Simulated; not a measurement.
# CAlSi at 9 levels of theory: results, times and hardware

CAlSi has 3 atoms, and is taken here as neutral and with spin multiplicity 6, which need not be its ground state. A run at the RPA@PBE/cc-pVTZ level (98 basis functions) finished in 4.3 s, on one NVIDIA H100 GPU and 2 threads of an AMD EPYC 7R13 (Zen 3).

Neighbour distances: Si–C 1.75 Å, Al–C 1.86 Å. Single points, run with an electronic-structure code. Settings: cc-pVTZ (98 functions); unrestricted.

| Method | Energy (hartree) | Correlation energy (hartree) | Dipole (D) | Wall time | Hardware | Notes |
| --- | --- | --- | --- | --- | --- | --- |
| PBE | −569.42361 | – | – | 3.5 s | 1 × NVIDIA H100 + 2 threads, AMD EPYC 7R13 (Zen 3) |  |
| B97M-V | −569.62475 | – | – | 6.5 s | 1 × NVIDIA H100 + 2 threads, AMD EPYC 7R13 (Zen 3) |  |
| r²SCAN | −569.68301 | – | 2.28 | 5.5 s | 1 × NVIDIA H100 + 2 threads, AMD EPYC 7R13 (Zen 3) | also forces |
| HF | −568.51477 | – | – | 12 s | 1 thread, AMD EPYC 7R13 (Zen 3) |  |
| B3LYP | −569.78396 | – | – | 2.1 s | 1 × NVIDIA H100 + 2 threads, AMD EPYC 7R13 (Zen 3) |  |
| PBE0 | −569.46890 | – | 2.31 | 2.1 s | 1 × NVIDIA H100 + 2 threads, AMD EPYC 7R13 (Zen 3) | also forces |
| ωB97M-V | −569.68700 | – | 2.51 | 3.8 s | 1 × NVIDIA H100 + 2 threads, AMD EPYC 7R13 (Zen 3) | also forces |
| B2PLYP | −569.46843 | – | – | 2.8 s | 1 × NVIDIA H100 + 2 threads, AMD EPYC 7R13 (Zen 3) | 11 frozen orbitals |
| RPA@PBE | −568.93463 | −0.46894 | – | 4.3 s | 1 × NVIDIA H100 + 2 threads, AMD EPYC 7R13 (Zen 3) | 11 frozen orbitals |

No ratio to PBE is drawn for the higher levels, because of different settings or searches for a lower state.

The RPA@PBE run was launched with `dft run in.yaml --threads 2 --pin off --events-out ev --progress --plain --max-ram 16896MiB --backend cuda --devices 0, --max-vram 18GiB`.

Each time is the wall time of a single run on a shared host, where other jobs can slow it. Other jobs may have used the GPU too. The times of the program are those of a development build of December 2026. Unless noted, its times include a search for a lower state from other starts. Results belong to these settings; their convergence is not shown here.
